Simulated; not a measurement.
# Y2O2: results and run times by method

Y2O2 has 4 atoms, and is taken here with a charge of +1 and with spin multiplicity 2. A run at the B3LYP/def2-TZVPD level (160 basis functions) finished in 10 s, on 4 threads of an Intel Xeon at 2.6 GHz.

Neighbour distances: Y–Y 3.84 Å, Y–O 2.16 Å, O–O 1.47 Å. Single points, computed with an electronic-structure code. Settings: unrestricted; no search from other starts; core potential. Each run used 4 threads of an Intel Xeon at 2.6 GHz.

| Method | Basis | Energy (hartree) | Wall time | Notes |
| --- | --- | --- | --- | --- |
| PBE-D4 | def2-TZVP (142 functions) | −226.77129 | 3.8 s | started from an earlier run |
| r²SCAN-D4 | def2-TZVP (142 functions) | −226.86325 | 17 s | started from an earlier run |
| B3LYP | def2-TZVPD (160 functions) | −226.91832 | 10 s | also forces |
| PBE0-D4 | def2-TZVP (142 functions) | −226.71962 | 7.0 s | started from an earlier run |

No ratio to PBE-D4/def2-TZVP is drawn for r²SCAN-D4/def2-TZVP, B3LYP/def2-TZVPD or PBE0-D4/def2-TZVP, because of different settings or a start from an earlier run. ⟨S²⟩ of the unrestricted determinant reaches 1.46, against 0.75 for a pure spin state.

The B3LYP/def2-TZVPD run was launched with `dft run in.yaml --threads 4 --pin off --events-out ev --progress --plain --max-ram 3916MiB`.

Times are wall-clock times, each measured once on a shared host, where other jobs can slow it. The times of the program are those of a development build of December 2026. The results hold for the settings shown, and need not be converged.
